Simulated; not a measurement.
How long does PBE0 take for C7H6O3Ru?

C7H6O3Ru has 17 atoms, and is taken here as neutral and with spin multiplicity 1. A geometry optimisation at the PBE0-D4/def2-TZVP level (386 basis functions) took 68 s, on 8 threads of an Arm Neoverse V2. Every run below took under five minutes.

Neighbour distances at the start: Ru–C 1.91 to 2.23 Å, C–O 1.16 Å, C–C 1.43 to 1.44 Å, C–H 1.10 Å. Geometry optimisation, run with an electronic-structure code. Settings: def2-TZVP (386 functions); core potential. PBE0-D4 took 68 s on 8 threads of an Arm Neoverse V2. Result: energy −590.67585 hartree, dipole 2.24 D.

Neighbour distances at the start: Ru–C 1.88 to 2.21 Å, C–O 1.14 Å, C–C 1.41 to 1.44 Å, C–H 1.09 Å. Geometry optimisation, computed with an electronic-structure code. Settings: def2-SVP (201 functions); core potential. PBE-D4 took 18 s on 8 threads of an Arm Neoverse V2. Result: energy −590.15111 hartree, dipole 2.45 D.

The PBE0-D4/def2-TZVP run was launched with:
    dft run input.yaml --threads 8 --pin off --max-ram 22528MiB --backend cpu --events-out ev --progress --plain --runs-dir out

Times are wall-clock times, each measured once on a host shared with other jobs, which makes it rough. The program was a development build of December 2026, and later builds may differ in speed. Unless noted, its times include a search for a lower state from other starts. The results hold for the settings shown, and need not be converged.
